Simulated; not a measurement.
# How long does CCSD(T) take for C2H5F2N?

C2H5F2N (SMILES [NH3+]C(F)[CH]F) has 10 atoms, and is taken here with a charge of +1 and with spin multiplicity 2. A run at the CCSD(T)/def2-SVP level (95 basis functions) finished in 16 s, on 2 threads of an Intel Xeon 6975P-C (Granite Rapids).

Neighbour distances include: C–F 1.33 to 1.36 Å, C–N 1.53 Å, C–C 1.48 Å, N–H 1.03 Å. Single points, run with an electronic-structure code. Settings: unrestricted. Each one ran with 2 threads of an Intel Xeon 6975P-C (Granite Rapids).
- MP2 (def2-TZVPP, 225 functions; 5 frozen orbitals): 4.5 s; energy −332.82208 hartree, correlation energy −1.00784 hartree
- CCSD(T) (def2-SVP, 95 functions; 5 frozen orbitals): 16 s; energy −332.25348 hartree, correlation energy −0.84424 hartree

No cost ratio is given, since the runs differ in settings.

Another geometry was used too. Neighbour distances include: C–F 1.33 to 1.37 Å, C–N 1.51 Å, C–C 1.48 Å, N–H 1.03 to 1.04 Å. Single point, computed with an electronic-structure code. Settings: def2-SVP (95 functions); unrestricted; no search from other starts. r²SCAN-D4 took 1.6 s on 2 threads of an Intel Xeon 6975P-C (Granite Rapids). Result: energy −332.90606 hartree.

The CCSD(T)/def2-SVP run was launched with `dft run input.yaml --threads 2 --pin off --max-ram 4350MiB --events-out events.jsonl --progress --plain --runs-dir runs`.

Times are wall-clock times, each measured once on a host shared with other jobs, which makes it rough. The times of the program are those of a development build of December 2026. Unless noted, its times include a search for a lower state from other starts. The results hold for the settings shown, and need not be converged.
